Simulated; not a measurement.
# C4H6BFO2 at 11 levels of theory: results, times and hardware

C4H6BFO2 (SMILES C[B-]1(F)OC=CC=[O+]1) has 14 atoms, and is taken here as neutral and with spin multiplicity 1. A run at the CCSD(T)/def2-SVP level (142 basis functions) took 38 s, on 4 threads of an Arm Neoverse V2. Every run below took under a minute.

Neighbour distances include: B–F 1.37 Å, C–O 1.27 Å, B–O 1.54 Å, C–C 1.38 Å. Single points, computed with an electronic-structure code. Each run used 4 threads of an Arm Neoverse V2.

| Method | Basis | Energy (hartree) | Correlation energy (hartree) | HOMO–LUMO gap (eV) | Dipole (D) | Wall time | Notes |
| --- | --- | --- | --- | --- | --- | --- | --- |
| LDA | def2-TZVPP (332 functions) | −428.05679 | – | 3.28 | – | 2.4 s |  |
| BLYP-D4 | def2-TZVPP (332 functions) | −431.38334 | – | 3.34 | – | 3.9 s |  |
| B97M-V | def2-TZVPP (332 functions) | −431.40950 | – | 3.81 | – | 16 s |  |
| r²SCAN-D4 | def2-TZVPP (332 functions) | −431.25268 | – | 3.70 | 4.55 | 8.5 s | also forces |
| HSE06-D4 | def2-TZVPP (332 functions) | −430.97661 | – | 4.63 | – | 6.0 s |  |
| LC-ωPBE | def2-TZVPP (332 functions) | −431.19013 | – | 10.21 | – | 4.7 s |  |
| PBE0-D4 | def2-TZVPP (332 functions) | −430.99851 | – | 5.41 | – | 5.5 s |  |
| B2PLYP | def2-TZVPP (332 functions) | −431.15573 | – | – | – | 13 s | 8 frozen orbitals |
| MP2 | def2-TZVPP (332 functions) | −430.55711 | −1.45176 | – | – | 8.5 s | 8 frozen orbitals |
| RPA@PBE | def2-TZVPP (332 functions) | −431.29309 | −2.28220 | – | – | 12 s | 8 frozen orbitals |
| CCSD(T) | def2-SVP (142 functions) | −429.84277 | −1.24128 | – | – | 38 s | 8 frozen orbitals |

At the same numerical settings on the same kind of machine, B2PLYP/def2-TZVPP took about 5.2 times as long as LDA/def2-TZVPP, MP2/def2-TZVPP about 3.5 times and RPA@PBE/def2-TZVPP about 5.0 times. No ratio to LDA/def2-TZVPP is drawn for r²SCAN-D4/def2-TZVPP or CCSD(T)/def2-SVP, since the runs differ in settings.

The CCSD(T)/def2-SVP run was launched with `dft run in.yaml --threads 4 --pin off --events-out ev --progress --plain --max-ram 11315MiB`.

Times are wall-clock times, each measured once on a shared host, where other jobs can slow it. The times of the program are those of a development build of December 2026. Unless noted, its times include a search for a lower state from other starts. Results belong to these settings; their convergence is not shown here.
